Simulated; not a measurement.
# How long does CCSD(T) take for C8H14?

C8H14 (SMILES CC#CCCCCC) has 22 atoms, and is taken here as neutral and with spin multiplicity 1. A run at the CCSD(T)/def2-TZVPP level (444 basis functions) needed 22 s, on one NVIDIA H100 GPU and 2 threads of an AMD EPYC 7R13 (Zen 3). Every run below took under a minute.

Neighbour distances: C–C 1.20 to 1.53 Å, C–H 1.09 to 1.10 Å. Single points, computed with an electronic-structure code. Each one ran with one NVIDIA H100 GPU and 2 threads of an AMD EPYC 7R13 (Zen 3).

| Method | Basis | Energy (hartree) | Correlation energy (hartree) | HOMO–LUMO gap (eV) | Dipole (D) | Wall time | Notes |
| --- | --- | --- | --- | --- | --- | --- | --- |
| LDA | def2-TZVPP (444 functions) | −310.37126 | – | 6.09 | – | 2.3 s |  |
| BLYP-D4 | def2-TZVPP (444 functions) | −313.20133 | – | 6.04 | – | 3.1 s |  |
| B97M-V | def2-TZVPP (444 functions) | −313.35615 | – | 6.55 | – | 4.8 s |  |
| r²SCAN-D4 | def2-TZVPP (444 functions) | −313.14674 | – | 6.83 | 0.16 | 4.2 s | also forces |
| HSE06-D4 | def2-TZVPP (444 functions) | −312.94471 | – | 7.40 | – | 4.2 s |  |
| PBE0-D4 | def2-TZVPP (444 functions) | −312.96557 | – | 8.17 | – | 3.6 s |  |
| ωB97X-V | def2-TZVPP (444 functions) | −313.25597 | – | 12.38 | – | 5.5 s |  |
| PBE-QIDH | def2-TZVPP (444 functions) | −312.90926 | – | – | – | 3.6 s | 8 frozen orbitals |
| MP2 | def2-QZVPP (876 functions) | −312.61101 | −1.43502 | – | – | 12 s | 8 frozen orbitals |
| RPA@PBE | def2-TZVPP (444 functions) | −313.33507 | −2.24518 | – | – | 4.7 s | 8 frozen orbitals |
| CCSD(T) | def2-TZVPP (444 functions) | −312.64521 | −1.48325 | – | – | 22 s | 8 frozen orbitals |

No ratio to LDA/def2-TZVPP is drawn for the higher levels, because of different settings or a GPU on a shared host.

The CCSD(T)/def2-TZVPP run was launched with `dft run in.yaml --threads 2 --pin off --events-out ev --progress --plain --max-ram 22528MiB --backend cuda --devices 0, --max-vram 18GiB`.

Each time is the wall time of a single run on a shared host, where other jobs can slow it. Other jobs may have used the GPU too. The times of the program are those of a development build of December 2026. Unless noted, its times include a search for a lower state from other starts. Results belong to these settings; their convergence is not shown here.
